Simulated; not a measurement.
# Timings for CH2BN: PBE, CCSD(T) and more

CH2BN has 5 atoms, and is taken here as neutral and with spin multiplicity 1. A run at the CCSD(T)/def2-TZVPP level (121 basis functions) took 3.7 s, on 2 threads of an Arm Neoverse V2. Every run below took under ten seconds.

Neighbour distances: C–N 1.28 Å, B–C 1.46 Å, N–H 1.02 Å. Single points, computed with an electronic-structure code. Settings: def2-TZVPP (121 functions). Each run used 2 threads of an Arm Neoverse V2.

| Method | Energy (hartree) | Correlation energy (hartree) | HOMO–LUMO gap (eV) | Wall time | Notes |
| --- | --- | --- | --- | --- | --- |
| PBE-D4 | −118.60214 | – | – | 1.9 s |  |
| r²SCAN-D4 | −118.67845 | – | – | 2.4 s |  |
| B3LYP-D4 | −118.76537 | – | – | 0.85 s |  |
| PBE0-D4 | −118.60297 | – | 2.60 | 0.75 s |  |
| ωB97M-V | −118.70819 | – | – | 3.1 s |  |
| CCSD(T) | −118.49318 | −0.47851 | – | 3.7 s | 3 frozen orbitals |

On like hardware and at like settings, r²SCAN-D4 took about 1.2 times as long as PBE-D4, ωB97M-V about 1.6 times and CCSD(T) about 1.9 times. No ratio to PBE-D4 is drawn for B3LYP-D4 or PBE0-D4, because of a very short run.

The CCSD(T) run was launched with `dft run in.yaml --threads 2 --pin off --events-out ev --progress --plain --max-ram 4352MiB`.

Each time is the wall time of a single run on a shared host, where other jobs can slow it. The times of the program are those of a development build of December 2026. Unless noted, its times include a search for a lower state from other starts. Results belong to these settings; their convergence is not shown here.
